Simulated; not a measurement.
# What PBE and HSE06 cost for Mo31GaS63

The system is a supercell of composition Mo31GaS63 with a charge of −1 per cell. A run at the HSE06 level (95 atoms, 1×1×1 shifted k mesh) needed 64 s, on one NVIDIA H100 GPU and 4 threads of an AMD EPYC 7R13 (Zen 3), building on an earlier run. Every run below took under five minutes.

Cell: 95 atoms, edges of 12.489, 12.489 and 12.083 Å, angles of 90°, 90° and 120°, 17.18 Å³ per atom. Single points with forces, run with an electronic-structure code. Settings: no spin polarisation. Each one ran with one NVIDIA H100 GPU and 4 threads of an AMD EPYC 7R13 (Zen 3).

| Method | Basis | k mesh | Gap (eV) | Largest force (eV/Å) | Wall time | Notes |
| --- | --- | --- | --- | --- | --- | --- |
| PBE | PAW (an earlier set), 420 eV | 2×2×2 shifted | 0.38 | 0.082 | 14 s | started from an earlier run; also populations and analysis of states |
| r²SCAN | PAW (an earlier set), 500 eV | 1×1×1 shifted | 0.48 | 0.278 | 4.1 s |  |
| HSE06 | PAW (an earlier set), 420 eV | 1×1×1 shifted | 0.92 | 0.583 | 64 s | started from an earlier run; also populations and analysis of states |

No ratio to PBE is drawn for r²SCAN or HSE06, since the runs differ in settings.

Times are wall-clock times, each measured once on a host shared with other jobs, which makes it rough. Other jobs may have used the GPU too. The program was a development build of December 2026, and later builds may differ in speed. Gaps lie between the cell's highest filled and lowest empty level on the k mesh. The results hold for the settings shown, and need not be converged.
